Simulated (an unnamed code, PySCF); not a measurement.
# How long does CCSD(T) take for Si3NH9O?

Si3NH9O (SMILES [SiH3]N[SiH2]O[SiH3]) has 14 atoms, and is taken here as neutral and with spin multiplicity 1. A run at the CCSD(T)/def2-TZVPP level (314 basis functions) took 13 s in the unnamed code, on one NVIDIA H100 GPU and 2 threads of an AMD EPYC 7R13 (Zen 3).

Neighbour distances: Si–O 1.64 Å, Si–N 1.72 to 1.73 Å, Si–H 1.48 to 1.49 Å, N–H 1.01 Å. Single points, computed with the unnamed code. Hardware for each run: one NVIDIA H100 GPU and 2 threads of an AMD EPYC 7R13 (Zen 3).

| Method | Basis | Energy (hartree) | Correlation energy (hartree) | HOMO–LUMO gap (eV) | Dipole (D) | Wall time | Notes |
| --- | --- | --- | --- | --- | --- | --- | --- |
| PBE-D4 | def2-TZVPP (314 functions) | −1003.47346 | – | 5.64 | 1.05 | 6.0 s | also forces |
| r²SCAN-D4 | def2-TZVPP (314 functions) | −1003.93919 | – | 6.34 | 1.06 | 6.0 s | also forces |
| B3LYP-D4 | def2-TZVPP (314 functions) | −1004.18142 | – | 7.38 | 1.04 | 9.5 s | also forces |
| PBE0-D4 | def2-TZVPP (314 functions) | −1003.57418 | – | 7.83 | – | 5.5 s |  |
| ωB97X-V | def2-TZVPP (314 functions) | −1003.91033 | – | 12.21 | – | 12 s |  |
| B2PLYP | def2-TZVPP (314 functions) | −1003.63173 | – | – | – | 6.0 s | 17 frozen orbitals |
| MP2 | def2-QZVPP (594 functions) | −1002.51854 | −0.88406 | – | – | 8.0 s | 17 frozen orbitals |
| CCSD(T) | def2-TZVPP (314 functions) | −1002.51359 | −0.91451 | – | – | 13 s | 17 frozen orbitals |

No ratio to PBE-D4/def2-TZVPP is drawn for the higher levels, because of different settings or a GPU on a shared host.

Another geometry was used too. Neighbour distances: Si–O 1.62 Å, Si–N 1.73 Å, Si–H 1.46 to 1.47 Å, N–H 1.01 Å. NMR calculations with field gradients, run with PySCF 2.14.0 (with in-house routines). Settings: density fitting. Each one ran with 1 thread of an Arm Neoverse V2.

| Method | Basis | Mean H shielding (ppm) | HOMO–LUMO gap (eV) |
| --- | --- | --- | --- |
| B97-D | pcseg-1 (127 functions) | 27.48 | 5.67 |
| PBE0 | pcSseg-1 (151 functions) | 27.26 | 7.80 |

The CCSD(T)/def2-TZVPP run was launched with `dft run in.yaml --threads 2 --pin off --events-out ev --progress --plain --max-ram 32768MiB --backend cuda --devices 0, --max-vram 18GiB`.

Each time is the wall time of a single run on a shared host, where other jobs can slow it. Other jobs may have used the GPU too. The unnamed code was a development build of December 2026, and later builds may differ in speed. Unless noted, its times include a search for a lower state from other starts. The results hold for the settings shown, and need not be converged.
